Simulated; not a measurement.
# Timings for LuTlTe2: PBE, HSE06 and more

The system is a crystal of composition LuTlTe2. A run at the HSE06 level (4 atoms, 6×6×6 k mesh) finished in 7.2 min, on 4 threads of an Arm Neoverse V1.

Cell: 4 atoms, space group R-3m, edges of 8.469 Å, angles of 29.7°, 32.97 Å³ per atom. Single points with forces and stress, run with an electronic-structure code. Settings: no spin polarisation.
- PBE (plane waves to 420 eV with PAW; 8×8×8 mesh; also bands on a path): 7.1 s on 4 threads of an Arm Neoverse V1; gap 0.50 eV, pressure 1.4 GPa, largest force 0.059 eV/Å
- r²SCAN (plane waves to 500 eV with PAW; 6×6×6 mesh): 11 s on 4 threads of an Arm Neoverse N1; gap 0.80 eV, pressure 0.9 GPa, largest force 0.013 eV/Å
- HSE06 (plane waves to 420 eV with PAW; 6×6×6 mesh; also bands on a path and fields on a grid): 7.2 min on 4 threads of an Arm Neoverse V1; gap 1.01 eV, pressure 1.2 GPa, largest force 0.027 eV/Å

No ratio to PBE is drawn for r²SCAN or HSE06, since the runs differ in hardware or settings.

Starting cell: 4 atoms, space group R-3m, edges of 8.516 Å, angles of 29.8°, 33.70 Å³ per atom. Relaxations of cell and atoms, computed with an electronic-structure code. Settings: no spin polarisation.
- PBE (plane waves to 420 eV with PAW; 6×6×6 mesh): 46 s on 1 thread of an Arm Neoverse V2; relaxed volume 34.31 Å³/atom, gap 0.69 eV
- r²SCAN (plane waves to 500 eV with PAW; 10×10×10 mesh): 3.0 min on 1 thread of an Intel Xeon 6975P-C (Granite Rapids); relaxed volume 33.81 Å³/atom, gap 0.91 eV

No cost ratio is given, since the runs differ in hardware and settings.

The HSE06 run was launched with `dft run input.yaml --threads 4 --pin off --max-ram 4608MiB --backend cpu --events-out ev --progress --plain --runs-dir out`.

Times are wall-clock times, each measured once on a host shared with other jobs, which makes it rough. The program was a development build of December 2026, and later builds may differ in speed. Gaps are read on the k mesh, which can miss the band edges. The results hold for the settings shown, and need not be converged.
